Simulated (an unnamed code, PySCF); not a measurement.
How long does CCSD(T) take for CH8OSi2?

CH8OSi2 has 12 atoms, and is taken here as neutral and with spin multiplicity 1. A run at the CCSD(T)/def2-TZVPP level (258 basis functions) took 1.9 min in the unnamed code, on 4 threads of an Arm Neoverse V2.

Neighbour distances include: Si–Si 2.32 Å, Si–C 1.71 Å, Si–H 1.49 Å, O–H 0.96 to 0.97 Å. No bond of normal length joins CH6Si2 and H2O, which come within 2.55 Å. The geometry need not be a minimum. Single points, run with the unnamed code. Hardware for each run: 4 threads of an Arm Neoverse V2.

Method     Basis                       Energy (hartree)  Correlation energy (hartree)  HOMO–LUMO gap (eV)  Wall time  Notes
BLYP-D4    def2-TZVPP (258 functions)  −697.11171        –                             –                   1.8 s
PBE-D4     def2-TZVPP (258 functions)  −696.70479        –                             –                   1.8 s
B97M-V     def2-TZVPP (258 functions)  −696.96902        –                             –                   8.5 s
r²SCAN-D4  def2-TZVPP (258 functions)  −697.02241        –                             –                   3.6 s
HF         STO-3G (36 functions)       −686.97409        –                             –                   0.10 s
B3LYP-D4   def2-TZVPP (258 functions)  −697.20686        –                             –                   2.4 s
PBE0-D4    def2-TZVPP (258 functions)  −696.76680        –                             5.21                2.7 s
ωB97M-V    def2-TZVPP (258 functions)  −697.03200        –                             –                   7.5 s
B2PLYP     def2-TZVPP (258 functions)  −696.80385        –                             –                   5.0 s      12 frozen orbitals
MP2        def2-QZVPP (494 functions)  −696.01762        −0.73658                      –                   21 s       12 frozen orbitals
RPA@PBE    def2-TZVPP (258 functions)  −696.39884        −1.19787                      –                   6.0 s      12 frozen orbitals
CCSD(T)    def2-TZVPP (258 functions)  −696.02569        −0.76810                      –                   1.9 min    12 frozen orbitals

At the same numerical settings on the same kind of machine, B2PLYP/def2-TZVPP took about 2.8 times as long as PBE-D4/def2-TZVPP, RPA@PBE/def2-TZVPP about 3.3 times and CCSD(T)/def2-TZVPP about 63 times. No ratio to PBE-D4/def2-TZVPP is drawn for MP2/def2-QZVPP, since the runs differ in settings.

Another geometry was used too. Neighbour distances include: Si–Si 2.34 Å, Si–O 1.66 Å, Si–C 1.87 Å, Si–H 1.49 to 1.50 Å. Single points with forces, run with PySCF 2.14.0. Hardware for each run: 1 thread of an Arm Neoverse V2.

Method  Basis                      Energy (hartree)  Correlation energy (hartree)  HOMO–LUMO gap (eV)  Dipole (D)  Notes
SVWN5   cc-pVDZ (104 functions)    −693.86909        –                             5.95                1.97
TPSS    def2-TZVP (184 functions)  −697.31055        –                             6.13                1.87
TPSSh   cc-pVDZ (104 functions)    −697.20884        –                             7.21                1.91
MP2     6-311G** (136 functions)   −695.90681        −0.56296                      –                   –           12 frozen orbitals

The CCSD(T)/def2-TZVPP run was launched with:
    dft run in.yaml --threads 4 --pin off --events-out ev --progress --plain --max-ram 9574MiB

Each time is the wall time of a single run on a host shared with other jobs, which makes it rough. The times of the unnamed code are those of a development build of December 2026. Unless noted, its times include a search for a lower state from other starts. Results belong to these settings; their convergence is not shown here.
